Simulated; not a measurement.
How long does B2GP-PLYP take for C2H9ClInN?

C2H9ClInN (SMILES [CH3][In-]([CH3])([NH3+])[Cl]) has 14 atoms, and is taken here as neutral and with spin multiplicity 3, which need not be its ground state. A run at the B2GP-PLYP/ANO-RCC-VTZP level (318 basis functions) finished in 85 s, on 4 threads of an AMD EPYC 9R45 (Zen 5). Every run below took under five minutes.

Neighbour distances include: In–Cl 2.42 Å, In–N 2.38 Å, In–C 2.15 Å, N–H 1.01 to 1.02 Å. Single point with forces, run with an electronic-structure code. Settings: def2-mTZVP (142 functions); unrestricted; core potential. ωB97 took 27 s on 4 threads of an AMD EPYC 9R45 (Zen 5). Result: energy −786.62107 hartree, dipole 6.49 D.

Another geometry was used too. Neighbour distances include: In–Cl 2.33 Å, In–N 2.45 Å, In–C 2.18 to 2.20 Å, N–H 0.88 to 1.14 Å. The geometry need not be a minimum. Single point with forces, computed with an electronic-structure code. Settings: ANO-RCC-VTZP (318 functions); unrestricted. B2GP-PLYP (26 frozen orbitals) took 85 s on 4 threads of an AMD EPYC 9R45 (Zen 5). Result: energy −6477.69606 hartree.

The B2GP-PLYP/ANO-RCC-VTZP run was launched with:
    dft run in.yaml --threads 4 --pin off --events-out ev --progress --plain --max-ram 11315MiB

Each time is the wall time of a single run on a host shared with other jobs, which makes it rough. The program was a development build of December 2026, and later builds may differ in speed. Unless noted, its times include a search for a lower state from other starts. Results belong to these settings; their convergence is not shown here.
